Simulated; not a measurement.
# ScRu3 at 2 levels of theory: results, times and hardware

The system is a crystal of composition ScRu3. A relaxation of cell and atoms at the r²SCAN level (8 atoms, 4×4×4 k mesh) needed 31 s, on 1 thread of a virtual AMD Turin (Zen 5). Every run below took under five minutes.

Starting cell: 8 atoms, space group Pm-3n, edges of 4.995 Å, angles of 90°, 15.57 Å³ per atom. Relaxations of cell and atoms, computed with an electronic-structure code. Settings: no spin polarisation.
- PBE (plane waves to 420 eV with PAW; 8×8×8 mesh; also fields on a grid): 94 s on 1 thread of an Arm Neoverse V1; relaxed volume 15.52 Å³/atom, no gap
- r²SCAN (plane waves to 500 eV with PAW; 4×4×4 mesh): 31 s on 1 thread of a virtual AMD Turin (Zen 5); relaxed volume 15.20 Å³/atom, no gap

No ratio is drawn from the two times, since the runs differ in hardware and settings.

The r²SCAN run was launched with `dft run input.yaml --threads 1 --pin off --max-ram 3072MiB --backend cpu --events-out ev --progress --plain --runs-dir out`.

Each time is the wall time of a single run on a shared host, where other jobs can slow it. The times of the program are those of a development build of December 2026. The results hold for the settings shown, and need not be converged.
